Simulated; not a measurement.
Timings for C4H9FO: LDA, CCSD(T) and more

C4H9FO (SMILES CCOCCF) has 15 atoms, and is taken here as neutral and with spin multiplicity 1. A run at the CCSD(T)/def2-TZVPP level (312 basis functions) needed 6.7 min, on 8 threads of an Arm Neoverse V1. Every run below took under ten minutes.

Neighbour distances: C–F 1.38 Å, C–O 1.40 to 1.41 Å, C–C 1.51 Å, C–H 1.09 to 1.10 Å. Single points, run with an electronic-structure code. Each run used 8 threads of an Arm Neoverse V1.

Method      Basis                       Energy (hartree)  Correlation energy (hartree)  HOMO–LUMO gap (eV)  Dipole (D)  Wall time  Notes
LDA         def2-TZVPP (312 functions)  −330.36123        –                             6.31                –           1.2 s
revPBE-D4   def2-TZVPP (312 functions)  −332.94816        –                             6.46                –           1.9 s
B97M-V      def2-TZVPP (312 functions)  −332.97099        –                             7.10                –           8.0 s
r²SCAN-D4   def2-TZVPP (312 functions)  −332.85121        –                             7.38                1.83        4.1 s      also forces
HSE06-D4    def2-TZVPP (312 functions)  −332.64754        –                             8.07                –           2.8 s
PBE0-D4     def2-TZVPP (312 functions)  −332.66535        –                             8.85                –           2.6 s
r²SCANh-D4  def2-TZVPP (312 functions)  −332.83606        –                             8.27                –           4.4 s
B2PLYP      def2-TZVPP (312 functions)  −332.77470        –                             –                   –           5.0 s      6 frozen orbitals
MP2         def2-QZVPP (612 functions)  −332.41391        −1.26417                      –                   –           28 s       6 frozen orbitals
RPA@PBE     def2-TZVPP (312 functions)  −332.96895        −1.89941                      –                   –           6.5 s      6 frozen orbitals
CCSD(T)     def2-TZVPP (312 functions)  −332.40261        −1.26829                      –                   –           6.7 min    6 frozen orbitals

With matching settings and hardware, B2PLYP/def2-TZVPP took about 4.2 times as long as LDA/def2-TZVPP, RPA@PBE/def2-TZVPP about 5.4 times and CCSD(T)/def2-TZVPP about 340 times. No ratio to LDA/def2-TZVPP is drawn for r²SCAN-D4/def2-TZVPP or MP2/def2-QZVPP, since the runs differ in settings.

The CCSD(T)/def2-TZVPP run was launched with:
    dft run in.yaml --threads 8 --pin off --events-out ev --progress --plain --max-ram 18278MiB

Each time is the wall time of a single run on a host shared with other jobs, which makes it rough. The program was a development build of December 2026, and later builds may differ in speed. Unless noted, its times include a search for a lower state from other starts. Results belong to these settings; their convergence is not shown here.
